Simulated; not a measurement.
# How long does PBE0 take for Si2H4O3?

Si2H4O3 has 9 atoms, and is taken here with a charge of +1 and with spin multiplicity 2. A run at the PBE0/def2-TZVPD level (242 basis functions) took 1.8 min, on 2 threads of an AMD EPYC (Zen 3). Every run below took under five minutes.

Neighbour distances: Si–Si 2.41 Å, Si–O 1.64 to 1.70 Å, Si–H 1.47 to 1.49 Å, O–H 0.96 Å. Single point, computed with an electronic-structure code. Settings: def2-TZVPD (242 functions); unrestricted. PBE0 took 1.8 min on 2 threads of an AMD EPYC (Zen 3). Result: energy −806.50154 hartree.

Another geometry was used too. Neighbour distances: Si–Si 2.37 Å, Si–O 1.62 to 1.67 Å, Si–H 1.47 to 1.48 Å, O–H 0.96 Å. Single point with forces, run with an electronic-structure code. Settings: pcseg-2 (214 functions); unrestricted. LDA took 4.9 s on 4 threads of an Arm Neoverse V2. Result: energy −803.08479 hartree.

The PBE0/def2-TZVPD run was launched with `dft run input.yaml --threads 2 --pin off --max-ram 4350MiB --events-out events.jsonl --progress --plain --runs-dir runs`.

Times are wall-clock times, each measured once on a host shared with other jobs, which makes it rough. The program was a development build of December 2026, and later builds may differ in speed. Unless noted, its times include a search for a lower state from other starts. Results belong to these settings; their convergence is not shown here.
